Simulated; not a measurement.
# Timings for CH6AlFSi2: PBE and PBE0

CH6AlFSi2 (SMILES F[Si]1([AlH2])C[SiH2]1) has 11 atoms, and is taken here as neutral and with spin multiplicity 1. A geometry optimisation at the PBE0-D4/STO-3G level (43 basis functions) needed 2.2 min, on 1 thread of an Intel Xeon Platinum 8259CL (Cascade Lake).

Neighbour distances at the start include: Si–Si 2.28 Å, Al–Si 2.36 Å, Si–F 1.66 Å, Si–C 1.82 to 1.89 Å. Geometry optimisations, run with an electronic-structure code.

| Method | Basis | Energy (hartree) | Dipole (D) | Wall time | Hardware | Notes |
| --- | --- | --- | --- | --- | --- | --- |
| PBE-D4 | def2-SVP (112 functions) | −962.04162 | 2.12 | 24 s | 4 threads, AMD EPYC 7R43 (Zen 3) |  |
| PBE0-D4 | STO-3G (43 functions) | −950.92825 | 1.61 | 2.2 min | 1 thread, Intel Xeon Platinum 8259CL (Cascade Lake) | unrestricted |

No ratio is drawn from the two times, since the runs differ in hardware and settings.

The PBE0-D4/STO-3G run was launched with `dft run input.yaml --threads 1 --pin off --max-ram 2048MiB --backend cpu --events-out ev --progress --plain --runs-dir out`.

Times are wall-clock times, each measured once on a host shared with other jobs, which makes it rough. The program was a development build of December 2026, and later builds may differ in speed. Unless noted, its times include a search for a lower state from other starts. Results belong to these settings; their convergence is not shown here.
